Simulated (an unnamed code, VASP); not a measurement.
# What PBE and r²SCAN cost for C12O12

The system is a disordered cell of composition C12O12. A run at the r²SCAN level (24 atoms, 1×1×1 k mesh) took 17 min in VASP, with 1 MPI rank on an Intel Xeon (Emerald Rapids).

Starting cell: 24 atoms, edges of 8.227 Å, angles of 90°, 23.20 Å³ per atom. Relaxation of the atoms, run with the unnamed code. Settings: plane waves to 420 eV with PAW; a 1×1×1 k mesh; no spin polarisation; PBE-D3(BJ). Result: gap 5.67 eV.

Another structure of this composition: 24 atoms, edges of 9.148 Å, angles of 90°, 31.90 Å³ per atom. Single point with forces and stress, computed with VASP 6.6.1. Settings: plane waves to 1100 eV with PAW (C_h, O_h); a 1×1×1 k mesh; no spin polarisation. r²SCAN took 17 min with 1 MPI rank on an Intel Xeon (Emerald Rapids). Result: pressure 0.1 GPa, largest force 3.861 eV/Å.

The forces show that the atoms are well away from equilibrium. The time of r²SCAN includes a first step with PBE, which took 4.4 min.

Each step of the r²SCAN run was launched with `mpirun -np 1 vasp_gam > vasp.out`.

Each time is the wall time of a single run on a shared host, where other jobs can slow it. The unnamed code was a development build of December 2026. Gaps lie between the cell's highest filled and lowest empty level on the k mesh. The 1×1×1 mesh is coarse, and a denser one would cost more. The results hold for the settings shown, and need not be converged.
